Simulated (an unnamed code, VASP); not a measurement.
KAuBi at 2 levels of theory: results, times and hardware

The system is a crystal of composition KAuBi. A run at the PBE0 level (6 atoms, 3×3×1 k mesh) took 14 min in VASP, with 1 MPI rank on an Intel Xeon.

Cell: 6 atoms, space group P6_3/mmc, edges of 4.896, 4.896 and 9.260 Å, angles of 90°, 90° and 60°, 32.04 Å³ per atom. Single point with forces and stress, computed with VASP 6.6.1. Settings: plane waves to 400 eV with PAW (Au, Bi_d, K_sv); a 3×3×1 k mesh; no spin polarisation. PBE0 took 14 min with 1 MPI rank on an Intel Xeon. Result: no gap, pressure 1.8 GPa, largest force 0.124 eV/Å.

The time of PBE0 includes a first step with PBE, which took 17 s.

Starting cell: 6 atoms, space group P6_3/mmc, edges of 4.797, 4.797 and 9.406 Å, angles of 90°, 90° and 60°, 31.24 Å³ per atom. Relaxation of cell and atoms, computed with the unnamed code. Settings: plane waves to 420 eV with PAW; a 4×4×2 k mesh; no spin polarisation; PBE. Result: relaxed volume 36.65 Å³/atom, no gap.

Each step of the PBE0 run was launched with:
    mpirun -np 1 vasp_std > vasp.out

Each time is the wall time of a single run on a shared host, where other jobs can slow it. The unnamed code was a development build of December 2026. The 3×3×1 mesh is coarse, and a denser one would cost more. The results hold for the settings shown, and need not be converged.
